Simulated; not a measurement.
The cost of calculations on Be4Se5

Be4Se5 has 9 atoms, and is taken here as neutral and with spin multiplicity 1. A run at the MP2/def2-TZVP level (316 basis functions) finished in 12 s, on one NVIDIA H100 GPU and 2 threads of an AMD EPYC 7R13 (Zen 3), building on an earlier run. Every run below took under a minute.

Neighbour distances: Se–Se 2.46 Å, Be–Se 2.02 to 2.19 Å. Single points, computed with an electronic-structure code. Settings: def2-TZVP (316 functions); no search from other starts; started from an earlier run. Hardware for each run: one NVIDIA H100 GPU and 2 threads of an AMD EPYC 7R13 (Zen 3).

Method     Energy (hartree)  Correlation energy (hartree)  HOMO–LUMO gap (eV)  Dipole (D)  Wall time  Notes
BLYP-D4    −12067.33535      –                             1.98                –           14 s
PBE-D4     −12065.25293      –                             2.05                2.33        11 s       also forces
r²SCAN-D4  −12067.07730      –                             2.33                –           15 s
PBE0-D4    −12065.65919      –                             3.85                –           17 s
ωB97M-V    −12066.47434      –                             7.80                –           14 s
MP2        −12059.77229      −1.60840                      –                   –           12 s       45 frozen orbitals

No ratio to PBE-D4 is drawn for the higher levels, since the runs differ in settings.

The MP2 run was launched with:
    dft run in.yaml --threads 2 --pin off --events-out ev --progress --plain --max-ram 32768MiB --backend cuda --devices 0, --max-vram 18GiB

Each time is the wall time of a single run on a shared host, where other jobs can slow it. Other jobs may have used the GPU too. The times of the program are those of a development build of December 2026. Results belong to these settings; their convergence is not shown here.
